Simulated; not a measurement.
# ZnPHSeS: results and run times by method

ZnPHSeS has 5 atoms, and is taken here as neutral and with spin multiplicity 1. A run at the r²SCAN-D4/def2-SVP level (104 basis functions) needed 2.4 s, on 2 threads of an Arm Neoverse V1.

Neighbour distances include: P–Se 2.07 Å, Zn–S 2.27 Å, Zn–P 2.73 Å, P–S 2.08 Å. Single points, run with an electronic-structure code. Each run used 2 threads of an Arm Neoverse V1.

| Method | Basis | Energy (hartree) | Wall time | Notes |
| --- | --- | --- | --- | --- |
| r²SCAN-D4 | def2-SVP (104 functions) | −4920.29016 | 2.4 s | no search from other starts |
| HF | STO-3G (55 functions) | −4861.43168 | 1.7 s |  |

No cost ratio is given, since the runs differ in settings.

The r²SCAN-D4/def2-SVP run was launched with `dft run input.yaml --threads 2 --pin off --max-ram 4350MiB --events-out events.jsonl --progress --plain --runs-dir runs`.

Times are wall-clock times, each measured once on a shared host, where other jobs can slow it. The times of the program are those of a development build of December 2026. Unless noted, its times include a search for a lower state from other starts. The results hold for the settings shown, and need not be converged.
